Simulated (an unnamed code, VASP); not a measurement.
# B3SbP2: results and run times by method

The system is a crystal of composition B3SbP2. A run at the HSE06 level (6 atoms, 6×6×2 k mesh) took 41 s in the unnamed code, on 4 threads of an Arm Neoverse V2.

Cell: 6 atoms, space group P3m1, edges of 3.383, 3.383 and 8.318 Å, angles of 90°, 90° and 120°, 13.74 Å³ per atom. Single points with forces, stress and bands on a path, computed with the unnamed code. Settings: no spin polarisation. Each one ran with 4 threads of an Arm Neoverse V2.

| Method | Basis | k mesh | Gap (eV) | Pressure (GPa) | Largest force (eV/Å) | Wall time | Notes |
| --- | --- | --- | --- | --- | --- | --- | --- |
| PBE | PAW, 420 eV | 12×12×4 | 0.34 | 1.3 | 0.123 | 5.7 s | also fields on a grid |
| r²SCAN | PAW, 500 eV | 12×12×4 | 0.44 | 0.0 | 0.001 | 8.8 s |  |
| HSE06 | PAW, 420 eV | 6×6×2 | 0.94 | −1.5 | 0.080 | 41 s |  |
| PBE0 | PAW, 420 eV | 6×6×2 | 1.61 | −1.6 | 0.093 | 40 s |  |

No ratio to PBE is drawn for r²SCAN, HSE06 or PBE0, since the runs differ in settings.

Starting cell: 6 atoms, space group P3m1, edges of 3.393, 3.393 and 8.346 Å, angles of 90°, 90° and 120°, 13.87 Å³ per atom. Relaxation of cell and atoms, computed with VASP 6.6.1. Settings: plane waves to 550 eV with PAW (B, P, Sb); a 12×12×4 k mesh; no spin polarisation; r²SCAN with 1 MPI rank on an AMD EPYC (Zen 5). Result: relaxed volume 13.74 Å³/atom, gap 0.43 eV.

The HSE06 run was launched with `dft run input.yaml --threads 4 --pin off --max-ram 6451MiB --backend cpu --events-out ev --progress --plain --runs-dir out`.

Each time is the wall time of a single run on a host shared with other jobs, which makes it rough. The unnamed code was a development build of December 2026, and later builds may differ in speed. Gaps are read on the k mesh, which can miss the band edges. Results belong to these settings; their convergence is not shown here.
